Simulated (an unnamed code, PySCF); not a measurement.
The cost of calculations on C3H4O3

C3H4O3 (SMILES O=C1OCCO1) has 10 atoms, and is taken here as neutral and with spin multiplicity 1. A run at the CCSD(T)/cc-pVDZ level (104 basis functions) took 68 s in the unnamed code, on 1 thread of an Arm Neoverse V1.

Neighbour distances: C–O 1.18 to 1.42 Å, C–C 1.52 Å, C–H 1.09 Å. Single points, run with the unnamed code. Settings: cc-pVDZ (104 functions). Each run used 1 thread of an Arm Neoverse V1.

Method   Energy (hartree)  Correlation energy (hartree)  HOMO–LUMO gap (eV)  Wall time  Notes
BLYP     −342.33117        –                             6.71                9.0 s
PBE      −342.04601        –                             6.76                9.0 s
r²SCAN   −342.25326        –                             7.45                19 s
HF       −340.55770        –                             16.99               4.5 s
HSE06    −342.04079        –                             8.89                12 s
PBE0     −342.05644        –                             9.69                12 s
ωB97M-V  −342.31769        –                             13.88               97 s
B2PLYP   −342.10749        –                             –                   17 s       6 frozen orbitals
MP2      −341.49145        −0.93375                      –                   5.4 s      6 frozen orbitals
RPA@PBE  −341.91829        −1.41946                      –                   17 s       6 frozen orbitals
CCSD(T)  −341.55242        −0.99472                      –                   68 s       6 frozen orbitals

With matching settings and hardware, r²SCAN took about 2.1 times as long as PBE, PBE0 about 1.3 times and MP2 about 0.60 times. A ratio under one can come from fewer iterations or a quieter host. No ratio to PBE is drawn for the other higher levels, because of different settings or possibly different loads on the hosts. MP2 gives 94 % of the correlation energy of CCSD(T).

Another geometry was used too. Neighbour distances: C–O 1.18 to 1.41 Å, C–C 1.53 Å, C–H 1.10 Å. Single points, run with PySCF 2.14.0 (with in-house routines). Settings: density fitting.

Method         Basis                      Energy (hartree)  HOMO–LUMO gap (eV)  Dipole (D)
PBE-D3(BJ)     def2-TZVP (210 functions)  −342.17490        6.75                5.08
r²SCAN-D3(BJ)  6-311+G** (156 functions)  −342.33103        7.34                5.46
HF             def2-TZVP (210 functions)  −340.67365        16.23               5.81
B3LYP-D3(BJ)   def2-TZVP (210 functions)  −342.55633        8.84                5.32

The CCSD(T)/cc-pVDZ run was launched with:
    dft run in.yaml --threads 1 --pin off --max-ram 3480MiB --events-out events.jsonl --progress --plain --runs-dir runs

Times are wall-clock times, each measured once on a host shared with other jobs, which makes it rough. The times of the unnamed code are those of a development build of December 2026. Unless noted, its times include a search for a lower state from other starts. The results hold for the settings shown, and need not be converged.
